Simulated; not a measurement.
# CHS2Se at 2 levels of theory: results, times and hardware

CHS2Se (SMILES S=[C-][Se]S) has 5 atoms, and is taken here with a charge of −1 and with spin multiplicity 1. A run at the r²SCAN-D4/def2-SVPD level (123 basis functions) needed 2.2 s, on 2 threads of an Intel Xeon at 2.7 GHz.

Neighbour distances: Se–S 2.62 Å, C–Se 1.72 Å, C–S 1.59 Å, S–H 1.32 Å. Single points, run with an electronic-structure code. Each run used 2 threads of an Intel Xeon at 2.7 GHz.
- r²SCAN-D4 (def2-SVPD, 123 functions; no search from other starts): 2.2 s; energy −3236.05606 hartree
- HF (STO-3G, 42 functions): 0.37 s; energy −3197.63173 hartree

No cost ratio is given, since the runs differ in settings.

The r²SCAN-D4/def2-SVPD run was launched with `dft run input.yaml --threads 2 --pin off --max-ram 4350MiB --events-out events.jsonl --progress --plain --runs-dir runs`.

Each time is the wall time of a single run on a host shared with other jobs, which makes it rough. The program was a development build of December 2026, and later builds may differ in speed. Unless noted, its times include a search for a lower state from other starts. Results belong to these settings; their convergence is not shown here.
